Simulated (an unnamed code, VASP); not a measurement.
# How long does r²SCAN take for WMo5?

The system is a crystal of composition WMo5. A relaxation of cell and atoms at the r²SCAN level (6 atoms, 12×12×8 k mesh) took 8.5 min in the unnamed code, on 1 thread of an Intel Xeon at 2.5 GHz (Skylake/Cascade Lake).

Starting cell: 6 atoms, space group P-3m1, edges of 4.460, 4.460 and 5.462 Å, angles of 90°, 90° and 120°, 15.68 Å³ per atom. Relaxation of cell and atoms, run with the unnamed code. Settings: plane waves to 500 eV with PAW; a 12×12×8 k mesh; no spin polarisation. r²SCAN took 8.5 min on 1 thread of an Intel Xeon at 2.5 GHz (Skylake/Cascade Lake). Result: relaxed volume 15.68 Å³/atom, no gap.

Starting cell: 6 atoms, space group P-3m1, edges of 2.991, 2.991 and 12.531 Å, angles of 90°, 90° and 120°, 16.18 Å³ per atom. Relaxation of cell and atoms, run with VASP 6.6.1. Settings: plane waves to 600 eV with PAW (Mo_sv, W_sv); a 12×12×4 k mesh; no spin polarisation; PBE. Result: relaxed volume 16.31 Å³/atom, no gap.

The r²SCAN run was launched with `dft run input.yaml --threads 1 --pin off --max-ram 2560MiB --backend cpu --events-out ev --progress --plain --runs-dir out`.

Each time is the wall time of a single run on a host shared with other jobs, which makes it rough. The unnamed code was a development build of December 2026, and later builds may differ in speed. Results belong to these settings; their convergence is not shown here.
